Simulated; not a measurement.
# What PBE and CCSD(T) cost for SiH3OClF2

SiH3OClF2 has 8 atoms, and is taken here as neutral and with spin multiplicity 1. A run at the CCSD(T)/def2-TZVPP level (219 basis functions) needed 73 s, on 4 threads of an Intel Xeon Platinum 8259CL (Cascade Lake). Every run below took under five minutes.

Neighbour distances: Si–Cl 2.01 Å, Si–F 1.58 Å, Si–H 1.47 Å, O–H 0.96 Å. No bond of normal length joins SiHClF2 and H2O, which come within 2.67 Å. The geometry need not be a minimum. Single points, run with an electronic-structure code. Hardware for each run: 4 threads of an Intel Xeon Platinum 8259CL (Cascade Lake).

| Method | Basis | Energy (hartree) | Correlation energy (hartree) | HOMO–LUMO gap (eV) | Wall time | Notes |
| --- | --- | --- | --- | --- | --- | --- |
| BLYP-D4 | def2-TZVPP (219 functions) | −1026.72750 | – | – | 1.4 s |  |
| PBE-D4 | def2-TZVPP (219 functions) | −1026.14371 | – | – | 1.8 s |  |
| B97M-V | def2-TZVPP (219 functions) | −1026.46233 | – | – | 6.0 s |  |
| r²SCAN-D4 | def2-TZVPP (219 functions) | −1026.57994 | – | – | 2.6 s |  |
| HF | STO-3G (36 functions) | −1011.90086 | – | – | 0.20 s |  |
| B3LYP-D4 | def2-TZVPP (219 functions) | −1026.79829 | – | – | 2.1 s |  |
| PBE0-D4 | def2-TZVPP (219 functions) | −1026.20942 | – | 9.71 | 3.8 s |  |
| ωB97M-V | def2-TZVPP (219 functions) | −1026.63877 | – | – | 6.0 s |  |
| PBE-QIDH | def2-TZVPP (219 functions) | −1026.01220 | – | – | 3.9 s | 13 frozen orbitals |
| MP2 | def2-QZVPP (401 functions) | −1025.47355 | −1.16649 | – | 14 s | 13 frozen orbitals |
| RPA@PBE | def2-TZVPP (219 functions) | −1025.85821 | −1.65095 | – | 4.5 s | 13 frozen orbitals |
| CCSD(T) | def2-TZVPP (219 functions) | −1025.40007 | −1.12896 | – | 73 s | 13 frozen orbitals |

With matching settings and hardware, PBE-QIDH/def2-TZVPP took about 2.1 times as long as PBE-D4/def2-TZVPP, RPA@PBE/def2-TZVPP about 2.5 times and CCSD(T)/def2-TZVPP about 40 times. No ratio to PBE-D4/def2-TZVPP is drawn for MP2/def2-QZVPP, since the runs differ in settings.

The CCSD(T)/def2-TZVPP run was launched with `dft run in.yaml --threads 4 --pin off --events-out ev --progress --plain --max-ram 9574MiB`.

Each time is the wall time of a single run on a shared host, where other jobs can slow it. The program was a development build of December 2026, and later builds may differ in speed. Unless noted, its times include a search for a lower state from other starts. The results hold for the settings shown, and need not be converged.
